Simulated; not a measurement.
# C13H7N at 2 levels of theory: results, times and hardware

C13H7N (SMILES N#Cc1cccc2c1-c1ccccc1-2) has 21 atoms, and is taken here as neutral and with spin multiplicity 1. A geometry optimisation at the PBE0-D4/def2-TZVP level (476 basis functions) finished in 1.7 min, on 8 threads of an Intel Xeon Platinum 8259CL (Cascade Lake). Every run below took under five minutes.

Neighbour distances at the start: C–N 1.17 Å, C–C 1.38 to 1.51 Å, C–H 1.10 Å. Geometry optimisation, run with an electronic-structure code. Settings: def2-TZVP (476 functions). PBE0-D4 took 1.7 min on 8 threads of an Intel Xeon Platinum 8259CL (Cascade Lake). Result: energy −553.83422 hartree, dipole 4.72 D.

Neighbour distances at the start: C–N 1.15 Å, C–C 1.36 to 1.50 Å, C–H 1.08 Å. Geometry optimisation, run with an electronic-structure code. Settings: def2-SVP (231 functions). PBE-D4 took 15 s on 8 threads of an Intel Xeon Platinum 8259CL (Cascade Lake). Result: energy −553.22155 hartree, dipole 4.37 D.

The PBE0-D4/def2-TZVP run was launched with `dft run input.yaml --threads 8 --pin off --max-ram 22528MiB --backend cpu --events-out ev --progress --plain --runs-dir out`.

Times are wall-clock times, each measured once on a host shared with other jobs, which makes it rough. The times of the program are those of a development build of December 2026. Unless noted, its times include a search for a lower state from other starts. Results belong to these settings; their convergence is not shown here.
